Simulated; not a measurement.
# CH5AlCl2O at 12 levels of theory: results, times and hardware

CH5AlCl2O has 10 atoms, and is taken here as neutral and with spin multiplicity 1. A run at the CCSD(T)/def2-TZVPP level (258 basis functions) needed 58 s, on 8 threads of an AMD EPYC 7R43 (Zen 3).

Neighbour distances include: Al–Cl 2.12 to 2.13 Å, Al–O 1.94 Å, C–O 1.44 Å, Al–H 1.57 Å. The geometry need not be a minimum. Single points, run with an electronic-structure code. Each run used 8 threads of an AMD EPYC 7R43 (Zen 3).

| Method | Basis | Energy (hartree) | Correlation energy (hartree) | HOMO–LUMO gap (eV) | Wall time | Notes |
| --- | --- | --- | --- | --- | --- | --- |
| LDA | def2-TZVPP (258 functions) | −1274.45133 | – | – | 0.75 s |  |
| PBE-D4 | def2-TZVPP (258 functions) | −1278.76382 | – | – | 1.0 s |  |
| B97M-V | def2-TZVPP (258 functions) | −1279.10134 | – | – | 4.0 s |  |
| r²SCAN-D4 | def2-TZVPP (258 functions) | −1279.27007 | – | – | 2.0 s |  |
| HF | STO-3G (42 functions) | −1262.55679 | – | – | 0.15 s |  |
| B3LYP-D4 | def2-TZVPP (258 functions) | −1279.48685 | – | – | 1.6 s |  |
| PBE0-D4 | def2-TZVPP (258 functions) | −1278.87351 | – | 7.94 | 1.9 s |  |
| ωB97M-V | def2-TZVPP (258 functions) | −1279.30659 | – | – | 3.8 s |  |
| B2PLYP | def2-TZVPP (258 functions) | −1278.95330 | – | – | 2.6 s | 17 frozen orbitals |
| MP2 | def2-QZVPP (474 functions) | −1277.81572 | −0.96063 | – | 10 s | 17 frozen orbitals |
| RPA@PBE | def2-TZVPP (258 functions) | −1278.21490 | −1.45613 | – | 2.7 s | 17 frozen orbitals |
| CCSD(T) | def2-TZVPP (258 functions) | −1277.79114 | −0.97452 | – | 58 s | 17 frozen orbitals |

With matching settings and hardware, B2PLYP/def2-TZVPP took about 2.6 times as long as PBE-D4/def2-TZVPP, RPA@PBE/def2-TZVPP about 2.7 times and CCSD(T)/def2-TZVPP about 58 times. No ratio to PBE-D4/def2-TZVPP is drawn for MP2/def2-QZVPP, since the runs differ in settings.

The CCSD(T)/def2-TZVPP run was launched with `dft run in.yaml --threads 8 --pin off --events-out ev --progress --plain --max-ram 19148MiB`.

Each time is the wall time of a single run on a shared host, where other jobs can slow it. The times of the program are those of a development build of December 2026. Unless noted, its times include a search for a lower state from other starts. The results hold for the settings shown, and need not be converged.
